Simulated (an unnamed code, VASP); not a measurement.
The cost of calculations on MgCd5Te6

The system is an interface cell of composition MgCd5Te6. A run at the HSE06+SOC level (12 atoms, 4×4×1 k mesh) finished in 63 s in the unnamed code, on one NVIDIA GB300 GPU and 8 threads of an Arm Neoverse V2.

Cell: 12 atoms, edges of 4.553, 4.553 and 19.596 Å, angles of 90°. Single point with forces, populations and analysis of states, run with the unnamed code. Settings: plane waves to 420 eV with PAW; a 4×4×1 k mesh; noncollinear spin. HSE06+SOC took 63 s on one NVIDIA GB300 GPU and 8 threads of an Arm Neoverse V2. Result: gap 1.56 eV, largest force 0.139 eV/Å.

The cell is the same as above. Single point with forces, stress and fields on a grid, computed with VASP 6.6.1. Settings: plane waves to 520 eV with PAW (Cd, Mg, Te); a 6×6×1 k mesh; no spin polarisation; PBEsol. Result: gap 0.88 eV, largest force 0.022 eV/Å.

The HSE06+SOC run was launched with:
    dft run in.yaml --threads 8 --pin off --max-ram 118750MiB --runs-dir r --events-out ev --progress --plain --backend cuda --devices 0,

Each time is the wall time of a single run on a host shared with other jobs, which makes it rough. Other jobs may have used the GPU too. The times of the unnamed code are those of a development build of December 2026. With spin, its times can include a search for a lower state. Gaps lie between the cell's highest filled and lowest empty level on the k mesh. The results hold for the settings shown, and need not be converged.
